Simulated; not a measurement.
# Timings for CoB6: PBE, CCSD(T) and more

CoB6 has 7 atoms, and is taken here with a charge of −1 and with spin multiplicity 3, which need not be its ground state. A run at the CCSD(T)/def2-SVPD level (154 basis functions) finished in 5.5 min, on 4 threads of an Arm Neoverse V1, building on an earlier run. Every run below took under ten minutes.

Neighbour distances: Co–B 1.80 to 1.91 Å, B–B 1.54 to 1.77 Å. Single points, computed with an electronic-structure code. Settings: unrestricted; no search from other starts; started from an earlier run. Hardware for each run: 4 threads of an Arm Neoverse V1.

| Method | Basis | Energy (hartree) | Correlation energy (hartree) | Wall time | Notes |
| --- | --- | --- | --- | --- | --- |
| BLYP-D4 | def2-TZVPD (270 functions) | −1531.81996 | – | 20 s |  |
| PBE-D4 | def2-TZVPD (270 functions) | −1531.34423 | – | 12 s |  |
| r²SCAN-D4 | def2-TZVPD (270 functions) | −1531.67438 | – | 45 s |  |
| HF | def2-TZVPD (270 functions) | −1529.22342 | – | 73 s |  |
| PBE0-D4 | def2-TZVPD (270 functions) | −1531.31595 | – | 41 s |  |
| MP2 | def2-TZVPD (270 functions) | −1530.40382 | −1.18038 | 61 s | 11 frozen orbitals |
| CCSD(T) | def2-SVPD (154 functions) | −1529.86637 | −0.97630 | 5.5 min | 11 frozen orbitals |

No ratio to PBE-D4/def2-TZVPD is drawn for the higher levels, because of different settings or a start from an earlier run. The highest filled level lies above zero in at least one run, where the extra charge is then held only by the finite basis. ⟨S²⟩ of the unrestricted determinant reaches 3.34, against 2.00 for a pure spin state. The T1 diagnostic reaches 0.071, so coupled cluster is less dependable here than usual.

The CCSD(T)/def2-SVPD run was launched with `dft run in.yaml --threads 4 --pin off --events-out ev --progress --plain --max-ram 4787MiB`.

Times are wall-clock times, each measured once on a shared host, where other jobs can slow it. The times of the program are those of a development build of December 2026. The results hold for the settings shown, and need not be converged.
